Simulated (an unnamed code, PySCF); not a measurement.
# GeN4H8: results and run times by method

GeN4H8 (SMILES [NH2][Ge]([NH2])([NH2])[NH2]) has 13 atoms, and is taken here as neutral and with spin multiplicity 1. A run at the CCSD(T)/def2-TZVPP level (284 basis functions) took 13 s in the unnamed code, on one NVIDIA H100 GPU and 2 threads of an AMD EPYC 7R13 (Zen 3).

Neighbour distances: Ge–N 1.82 to 1.83 Å, N–H 1.01 Å. Single points, run with the unnamed code. Hardware for each run: one NVIDIA H100 GPU and 2 threads of an AMD EPYC 7R13 (Zen 3).

| Method | Basis | Energy (hartree) | Correlation energy (hartree) | HOMO–LUMO gap (eV) | Dipole (D) | Wall time | Notes |
| --- | --- | --- | --- | --- | --- | --- | --- |
| BLYP-D4 | def2-TZVPP (284 functions) | −2300.99623 | – | 4.92 | – | 8.1 s |  |
| revPBE-D4 | def2-TZVPP (284 functions) | −2300.79488 | – | 5.09 | – | 8.5 s |  |
| B97M-V | def2-TZVPP (284 functions) | −2300.57468 | – | 5.63 | – | 9.0 s |  |
| r²SCAN-D4 | def2-TZVPP (284 functions) | −2300.87488 | – | 6.02 | 1.66 | 6.5 s | also forces |
| HSE06-D4 | def2-TZVPP (284 functions) | −2300.48214 | – | 6.60 | – | 10 s |  |
| PBE0-D4 | def2-TZVPP (284 functions) | −2300.49359 | – | 7.37 | – | 11 s |  |
| ωB97X-V | def2-TZVPP (284 functions) | −2300.74472 | – | 11.69 | – | 8.5 s |  |
| B2PLYP | def2-TZVPP (284 functions) | −2300.46401 | – | – | – | 5.5 s | 13 frozen orbitals |
| MP2 | def2-QZVPP (557 functions) | −2299.50290 | −1.44752 | – | – | 9.5 s | 13 frozen orbitals |
| RPA@PBE | def2-TZVPP (284 functions) | −2299.68608 | −1.75189 | – | – | 7.5 s | 13 frozen orbitals |
| CCSD(T) | def2-TZVPP (284 functions) | −2299.19254 | −1.19041 | – | – | 13 s | 13 frozen orbitals |

No ratio to BLYP-D4/def2-TZVPP is drawn for the higher levels, because of different settings or a GPU on a shared host.

Another geometry was used too. Neighbour distances: Ge–N 1.83 Å, N–H 1.01 Å. Single points, run with PySCF 2.14.0. Settings: def2-TZVPP (284 functions); density fitting. Hardware for each run: 2 threads of an Arm Neoverse V1.

| Method | Energy (hartree) | HOMO–LUMO gap (eV) | Notes |
| --- | --- | --- | --- |
| PBE-D4 | −2300.42720 | 5.07 |  |
| r²SCAN-D4 | −2300.87758 | 6.01 |  |
| B3LYP-D4 | −2301.07144 | 6.75 |  |
| PBE-QIDH | −2300.08770 | – | 18 frozen orbitals |

The CCSD(T)/def2-TZVPP run was launched with `dft run in.yaml --threads 2 --pin off --events-out ev --progress --plain --max-ram 32768MiB --backend cuda --devices 0, --max-vram 18GiB`.

Each time is the wall time of a single run on a host shared with other jobs, which makes it rough. Other jobs may have used the GPU too. The times of the unnamed code are those of a development build of December 2026. Unless noted, its times include a search for a lower state from other starts. The results hold for the settings shown, and need not be converged.
